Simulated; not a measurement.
# What r²SCAN and CCSD(T) cost for C3H5AlFN

C3H5AlFN has 11 atoms, and is taken here as neutral and with spin multiplicity 1. A run at the CCSD(T)/def2-SVP level (113 basis functions) finished in 18 s, on 2 threads of an Intel Xeon Platinum 8259CL (Cascade Lake). Every run below took under a minute.

Neighbour distances include: Al–F 1.96 Å, Al–C 1.94 to 1.99 Å, C–F 1.52 Å, C–N 1.16 Å. Single points, computed with an electronic-structure code. Hardware for each run: 2 threads of an Intel Xeon Platinum 8259CL (Cascade Lake).

| Method | Basis | Energy (hartree) | Correlation energy (hartree) | Wall time | Notes |
| --- | --- | --- | --- | --- | --- |
| MP2 | def2-TZVPP (267 functions) | −513.41912 | −1.00430 | 11 s | 10 frozen orbitals |
| CCSD(T) | def2-SVP (113 functions) | −512.88109 | −0.87237 | 18 s | 10 frozen orbitals |

No cost ratio is given, since the runs differ in settings.

Another geometry was used too. Neighbour distances include: Al–F 1.87 Å, Al–C 1.99 to 2.02 Å, C–F 1.53 Å, C–N 1.15 Å. Single point, run with an electronic-structure code. Settings: def2-SVP (113 functions); no search from other starts. r²SCAN-D4 took 2.8 s on 2 threads of an Intel Xeon Platinum 8259CL (Cascade Lake). Result: energy −513.85785 hartree, HOMO–LUMO gap 5.99 eV.

The CCSD(T)/def2-SVP run was launched with `dft run input.yaml --threads 2 --pin off --max-ram 5220MiB --events-out events.jsonl --progress --plain --runs-dir runs`.

Times are wall-clock times, each measured once on a shared host, where other jobs can slow it. The program was a development build of December 2026, and later builds may differ in speed. Unless noted, its times include a search for a lower state from other starts. Results belong to these settings; their convergence is not shown here.
